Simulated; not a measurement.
# How long does CCSD(T) take for CH4BBrSi?

CH4BBrSi (SMILES BrC1B[SiH2]1) has 8 atoms, and is taken here as neutral and with spin multiplicity 1. A run at the CCSD(T)/def2-TZVPP level (208 basis functions) finished in 4.3 min, on 2 threads of an Arm Neoverse N1. Every run below took under five minutes.

Neighbour distances include: C–Br 1.91 Å, Si–C 2.07 Å, B–Si 1.91 Å, B–C 1.47 Å. Single points, run with an electronic-structure code. Each run used 2 threads of an Arm Neoverse N1.

| Method | Basis | Energy (hartree) | Correlation energy (hartree) | HOMO–LUMO gap (eV) | Dipole (D) | Wall time | Notes |
| --- | --- | --- | --- | --- | --- | --- | --- |
| LDA | def2-TZVPP (208 functions) | −2923.58415 | – | 3.13 | – | 3.0 s |  |
| BLYP-D4 | def2-TZVPP (208 functions) | −2928.96795 | – | 3.18 | – | 5.5 s |  |
| B97M-V | def2-TZVPP (208 functions) | −2928.44320 | – | 3.63 | – | 24 s |  |
| r²SCAN-D4 | def2-TZVPP (208 functions) | −2928.88255 | – | 3.56 | 2.16 | 13 s | also forces |
| BHLYP-D4 | def2-TZVPP (208 functions) | −2928.92099 | – | 6.90 | – | 8.5 s |  |
| HSE06-D4 | def2-TZVPP (208 functions) | −2928.45823 | – | 4.29 | – | 9.0 s |  |
| PBE0-D4 | def2-TZVPP (208 functions) | −2928.46487 | – | 5.05 | – | 8.0 s |  |
| B2PLYP | def2-TZVPP (208 functions) | −2928.39369 | – | – | – | 14 s | 16 frozen orbitals |
| MP2 | def2-QZVPP (393 functions) | −2927.24346 | −1.00978 | – | – | 60 s | 16 frozen orbitals |
| RPA@PBE | def2-TZVPP (208 functions) | −2927.22311 | −1.10249 | – | – | 12 s | 16 frozen orbitals |
| CCSD(T) | def2-TZVPP (208 functions) | −2926.90553 | −0.73285 | – | – | 4.3 min | 16 frozen orbitals |

On like hardware and at like settings, B2PLYP/def2-TZVPP took about 4.7 times as long as LDA/def2-TZVPP, RPA@PBE/def2-TZVPP about 4.0 times and CCSD(T)/def2-TZVPP about 85 times. No ratio to LDA/def2-TZVPP is drawn for r²SCAN-D4/def2-TZVPP or MP2/def2-QZVPP, since the runs differ in settings.

The CCSD(T)/def2-TZVPP run was launched with `dft run in.yaml --threads 2 --pin off --events-out ev --progress --plain --max-ram 4352MiB`.

Times are wall-clock times, each measured once on a shared host, where other jobs can slow it. The times of the program are those of a development build of December 2026. Unless noted, its times include a search for a lower state from other starts. The results hold for the settings shown, and need not be converged.
